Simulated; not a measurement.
What PBE and CCSD(T) cost for C2H3FSi

C2H3FSi has 7 atoms, and is taken here with a charge of +1 and with spin multiplicity 2. A run at the CCSD(T)/def2-TZVPP level (177 basis functions) needed 3.0 min, on 2 threads of an Intel Xeon 6975P-C (Granite Rapids). Every run below took under five minutes.

Neighbour distances include: Si–F 1.60 Å, Si–C 1.78 Å, C–C 1.35 Å, Si–H 1.47 Å. Single points, run with an electronic-structure code. Settings: unrestricted. Hardware for each run: 2 threads of an Intel Xeon 6975P-C (Granite Rapids).

Method     Basis                       Energy (hartree)  Correlation energy (hartree)  Wall time  Notes
PBE-D4     def2-TZVPP (177 functions)  −466.71682        –                             3.1 s
r²SCAN-D4  def2-TZVPP (177 functions)  −466.94634        –                             5.5 s
B3LYP-D4   def2-TZVPP (177 functions)  −467.08434        –                             4.2 s
PBE0-D4    def2-TZVPP (177 functions)  −466.74538        –                             3.7 s
ωB97M-V    def2-TZVPP (177 functions)  −466.97861        –                             15 s
B2PLYP     def2-TZVPP (177 functions)  −466.81612        –                             8.0 s      8 frozen orbitals
MP2        def2-QZVPP (331 functions)  −466.29559        −0.69152                      71 s       8 frozen orbitals
CCSD(T)    def2-TZVPP (177 functions)  −466.28606        −0.69957                      3.0 min    8 frozen orbitals

No ratio to PBE-D4/def2-TZVPP is drawn for the higher levels, because of different settings or searches for a lower state. The T1 diagnostic reaches 0.057, so coupled cluster is less dependable here than usual.

The CCSD(T)/def2-TZVPP run was launched with:
    dft run in.yaml --threads 2 --pin off --events-out ev --progress --plain --max-ram 4352MiB

Each time is the wall time of a single run on a host shared with other jobs, which makes it rough. The times of the program are those of a development build of December 2026. Unless noted, its times include a search for a lower state from other starts. The results hold for the settings shown, and need not be converged.
